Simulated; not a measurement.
# How long does CCSD(T) take for InTe3?

InTe3 has 4 atoms, and is taken here as neutral and with spin multiplicity 2. A run at the CCSD(T)/def2-SVP level (104 basis functions) needed 58 s, on 4 threads of an Arm Neoverse V1, building on an earlier run. Every run below took under a minute.

Neighbour distances: Te–Te 2.73 Å, In–Te 3.09 Å. Single points, run with an electronic-structure code. Settings: unrestricted. Hardware for each run: 4 threads of an Arm Neoverse V1.

| Method | Basis | Energy (hartree) | Correlation energy (hartree) | Dipole (D) | Wall time | Notes |
| --- | --- | --- | --- | --- | --- | --- |
| PBE-D4 | def2-TZVP (200 functions) | −994.35294 | – | – | 5.0 s | no search from other starts; core potential; started from an earlier run |
| B97M-V | def2-TZVP (200 functions) | −994.30701 | – | – | 20 s | no search from other starts; core potential; started from an earlier run |
| r²SCAN-D4 | def2-TZVP (200 functions) | −994.73628 | – | – | 13 s | no search from other starts; core potential; started from an earlier run |
| HF | STO-3G (108 functions) | −25324.40726 | – | – | 5.5 s | no search from other starts |
| B3LYP-D4 | def2-TZVP (200 functions) | −994.69492 | – | – | 12 s | no search from other starts; core potential; started from an earlier run |
| PBE0-D4 | def2-TZVP (200 functions) | −994.38964 | – | 1.76 | 13 s | no search from other starts; core potential; started from an earlier run; also forces |
| PBE0-DH | def2-mTZVPP (144 functions) | −993.98249 | – | – | 32 s | 16 frozen orbitals; core potential; also forces |
| MP2 | def2-TZVP (200 functions) | −991.99030 | −1.65332 | – | 24 s | 16 frozen orbitals; no search from other starts; core potential; started from an earlier run |
| RPA@PBE | def2-TZVP (200 functions) | −992.36479 | −2.08850 | – | 14 s | 16 frozen orbitals; no search from other starts; core potential; started from an earlier run |
| CCSD(T) | def2-SVP (104 functions) | −990.76560 | −0.46616 | – | 58 s | 16 frozen orbitals; no search from other starts; core potential; started from an earlier run |

No ratio to PBE-D4/def2-TZVP is drawn for the higher levels, because of different settings or a start from an earlier run.

The CCSD(T)/def2-SVP run was launched with `dft run in.yaml --threads 4 --pin off --events-out ev --progress --plain --max-ram 4787MiB`.

Each time is the wall time of a single run on a host shared with other jobs, which makes it rough. The program was a development build of December 2026, and later builds may differ in speed. Unless noted, its times include a search for a lower state from other starts. The results hold for the settings shown, and need not be converged.
